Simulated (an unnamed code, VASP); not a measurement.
# How long does HSE06 take for GaAl3As4?

The system is an interface cell of composition GaAl3As4. A run at the HSE06 level (8 atoms, 4×4×1 k mesh) finished in 18 s in the unnamed code, on 7 threads of an Arm Neoverse V2.

Cell: 8 atoms, edges of 3.989, 3.989 and 13.169 Å, angles of 90°, 90° and 120°. Single points with forces, populations and analysis of states, computed with the unnamed code. Settings: a 4×4×1 k mesh; no spin polarisation. Each run used 7 threads of an Arm Neoverse V2.
- r²SCAN (plane waves to 500 eV with PAW): 2.4 s; gap 1.63 eV, largest force 0.057 eV/Å
- HSE06 (plane waves to 420 eV with PAW): 18 s; gap 2.01 eV, largest force 0.066 eV/Å

No cost ratio is given, since the runs differ in settings.

Another structure of this composition: 8 atoms, edges of 3.989, 3.989 and 13.207 Å, angles of 90°, 90° and 120°. Single point with forces and stress, run with VASP 6.6.1. Settings: plane waves to 400 eV with PAW (Al, As, Ga_d); a 4×4×1 k mesh; no spin polarisation. PBEsol-D4 result: gap 0.99 eV, largest force 0.576 eV/Å.

The forces show that the atoms are well away from equilibrium.

The HSE06 run was launched with `dft run in.yaml --threads 7 --pin off --max-ram 13300MiB --runs-dir r --events-out ev --progress --plain`.

Times are wall-clock times, each measured once on a shared host, where other jobs can slow it. The times of the unnamed code are those of a development build of December 2026. Gaps lie between the cell's highest filled and lowest empty level on the k mesh. The results hold for the settings shown, and need not be converged.
